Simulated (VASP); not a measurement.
# Timings for Ga3NO3: PBE and r²SCAN

The system is a crystal of composition Ga3NO3. A run at the r²SCAN level (14 atoms, 5×5×10 k mesh) took 18 min in VASP, with 4 MPI ranks on an AMD EPYC 7R13 (Zen 3).

Cell: 14 atoms, space group P6_3/m, edges of 8.318, 8.318 and 3.143 Å, angles of 90°, 90° and 120°, 13.45 Å³ per atom. Single points with forces, stress and field gradients, run with VASP 6.6.1. Settings: no spin polarisation.

| Method | Basis | k mesh | Gap (eV) | Pressure (GPa) | Largest force (eV/Å) | Wall time | Hardware |
| --- | --- | --- | --- | --- | --- | --- | --- |
| PBE | PAW (Ga_d, N, O), 520 eV | 4×4×8 | 0.01 | 0.9 | 0.036 | 7.0 min | 1 MPI rank, Intel Xeon Platinum 8375C (Ice Lake) |
| r²SCAN | PAW (Ga_d, N, O), 580 eV | 5×5×10 | 0.37 | −4.2 | 0.054 | 18 min | 4 MPI ranks, AMD EPYC 7R13 (Zen 3) |

No cost ratio is given, since the runs differ in hardware and settings. The time of r²SCAN includes a first step with PBE, which took 4.0 min. A busy host probably lengthened the run of r²SCAN.

Each step of the r²SCAN run was launched with `mpirun -np 4 vasp_std > vasp.out`.

Each time is the wall time of a single run on a host shared with other jobs, which makes it rough. Gaps are read on the k mesh, which can miss the band edges. The results hold for the settings shown, and need not be converged.
